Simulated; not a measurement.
# W30Si: results and run times by method

The system is a supercell of composition W30Si. A run at the r²SCAN level (31 atoms, 2×2×2 k mesh) needed 32 s, on 8 threads of an Arm Neoverse V1. Every run below took under five minutes.

Cell: 31 atoms, edges of 9.006 Å, angles of 60°, 16.66 Å³ per atom. Single points with forces, computed with an electronic-structure code. Settings: no spin polarisation. Each one ran with 8 threads of an Arm Neoverse V1.

| Method | Basis | k mesh | Gap (eV) | Largest force (eV/Å) | Wall time |
| --- | --- | --- | --- | --- | --- |
| PBE | PAW (an earlier set), 420 eV | 4×4×4 | none | 0.171 | 2.2 min |
| r²SCAN | PAW (an earlier set), 500 eV | 2×2×2 | none | 0.113 | 32 s |

No cost ratio is given, since the runs differ in settings.

The r²SCAN run was launched with `dft run input.yaml --threads 8 --pin off --max-ram 19783MiB --backend cpu --events-out ev --progress --plain --runs-dir out`.

Times are wall-clock times, each measured once on a shared host, where other jobs can slow it. The times of the program are those of a development build of December 2026. Results belong to these settings; their convergence is not shown here.
